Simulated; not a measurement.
C2H9AlGe at 8 levels of theory: results, times and hardware

C2H9AlGe (SMILES C[CH]([AlH2])[GeH3]) has 13 atoms, and is taken here as neutral and with spin multiplicity 1. A run at the CCSD(T)/def2-TZVPP level (278 basis functions) finished in 3.9 min, on 4 threads of an Arm Neoverse V2. Every run below took under five minutes.

Neighbour distances include: Ge–C 1.97 Å, Al–C 1.95 Å, C–C 1.53 Å, Ge–H 1.54 Å. Single points, computed with an electronic-structure code. Each one ran with 4 threads of an Arm Neoverse V2.

Method     Basis                       Energy (hartree)  Correlation energy (hartree)  HOMO–LUMO gap (eV)  Dipole (D)  Wall time  Notes
PBE-D4     def2-TZVPP (278 functions)  −2400.49431       –                             4.08                1.08        2.8 s      also forces
r²SCAN-D4  def2-TZVPP (278 functions)  −2400.97919       –                             4.62                1.09        6.0 s      also forces
B3LYP-D4   def2-TZVPP (278 functions)  −2401.16473       –                             5.60                1.05        6.0 s      also forces
PBE0-D4    def2-TZVPP (278 functions)  −2400.59367       –                             6.01                –           3.8 s
ωB97X-V    def2-TZVPP (278 functions)  −2400.81825       –                             10.17               –           9.5 s
B2PLYP     def2-TZVPP (278 functions)  −2400.49726       –                             –                   –           6.5 s      16 frozen orbitals
MP2        def2-QZVPP (543 functions)  −2399.32224       −0.99876                      –                   –           30 s       16 frozen orbitals
CCSD(T)    def2-TZVPP (278 functions)  −2399.05472       −0.78433                      –                   –           3.9 min    16 frozen orbitals

At the same numerical settings on the same kind of machine, r²SCAN-D4/def2-TZVPP took about 2.1 times as long as PBE-D4/def2-TZVPP, and B3LYP-D4/def2-TZVPP about 2.1 times. No ratio to PBE-D4/def2-TZVPP is drawn for the other higher levels, since the runs differ in settings.

The CCSD(T)/def2-TZVPP run was launched with:
    dft run in.yaml --threads 4 --pin off --events-out ev --progress --plain --max-ram 10444MiB

Times are wall-clock times, each measured once on a shared host, where other jobs can slow it. The times of the program are those of a development build of December 2026. Unless noted, its times include a search for a lower state from other starts. The results hold for the settings shown, and need not be converged.
